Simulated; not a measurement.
SnN2H6F4 at 2 levels of theory: results, times and hardware

The system is a periodic cell of composition SnN2H6F4. A run at the r²SCAN level (26 atoms, 4×3×3 k mesh) took 56 s, on 1 thread of an Arm Neoverse V2. Every run below took under a minute.

Cell: 26 atoms, space group P2_1/c, edges of 5.246, 6.384 and 8.463 Å, angles of 90°, 113.7° and 90°, 9.98 Å³ per atom. Single points with forces and stress, run with an electronic-structure code. Settings: no spin polarisation.

Method      Basis        k mesh  Gap (eV)  Pressure (GPa)  Largest force (eV/Å)  Wall time  Hardware                                                 Notes
PBE-D3(BJ)  PAW, 420 eV  4×4×4   5.07      −1.0            0.192                 20 s       4 threads, Intel Xeon at 2.5 GHz (Skylake/Cascade Lake)
r²SCAN      PAW, 500 eV  4×3×3   5.70      −4.0            0.580                 56 s       1 thread, Arm Neoverse V2                                also populations, fields on a grid and field gradients

No ratio is drawn from the two times, since the runs differ in hardware and settings.

The r²SCAN run was launched with:
    dft run input.yaml --threads 1 --pin off --max-ram 2560MiB --backend cpu --events-out ev --progress --plain --runs-dir out

Each time is the wall time of a single run on a shared host, where other jobs can slow it. The program was a development build of December 2026, and later builds may differ in speed. Gaps are read on the k mesh, which can miss the band edges. Results belong to these settings; their convergence is not shown here.
